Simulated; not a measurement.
# LiAlH at 10 levels of theory: results, times and hardware

LiAlH has 3 atoms, and is taken here as neutral and with spin multiplicity 4, which need not be its ground state. A run at the CCSD(T)/def2-QZVPP level (135 basis functions) needed 8.5 s, on 4 threads of an Arm Neoverse V1. Every run below took under a minute.

Neighbour distances: Li–Al 2.64 Å, Al–H 1.63 Å. Single points, computed with an electronic-structure code. Settings: def2-QZVPP (135 functions); unrestricted.

| Method | Energy (hartree) | Correlation energy (hartree) | Wall time | Hardware | Notes |
| --- | --- | --- | --- | --- | --- |
| BLYP | −250.42685 | – | 11 s | 1 thread, Arm Neoverse V1 |  |
| PBE | −250.27253 | – | 9.5 s | 1 thread, Arm Neoverse V1 |  |
| B97M-V | −250.39375 | – | 30 s | 1 thread, Arm Neoverse V1 |  |
| r²SCAN | −250.40509 | – | 14 s | 1 thread, Arm Neoverse V1 |  |
| HF | −249.86731 | – | 5.5 s | 1 thread, Arm Neoverse V1 |  |
| B3LYP | −250.45596 | – | 10 s | 1 thread, Arm Neoverse V1 |  |
| PBE0 | −250.29855 | – | 4.9 s | 1 thread, Arm Neoverse V1 |  |
| ωB97M-V | −250.38410 | – | 19 s | 1 thread, Arm Neoverse V1 |  |
| B2PLYP | −250.28894 | – | 9.5 s | 1 thread, Arm Neoverse V1 | 6 frozen orbitals |
| CCSD(T) | −249.94101 | −0.07369 | 8.5 s | 4 threads, Arm Neoverse V1 | 6 frozen orbitals |

No ratio to PBE is drawn for the higher levels, because of different hardware or searches for a lower state.

The CCSD(T) run was launched with `dft run in.yaml --threads 4 --pin off --events-out ev --progress --plain --max-ram 9574MiB`.

Times are wall-clock times, each measured once on a host shared with other jobs, which makes it rough. The times of the program are those of a development build of December 2026. Unless noted, its times include a search for a lower state from other starts. The results hold for the settings shown, and need not be converged.
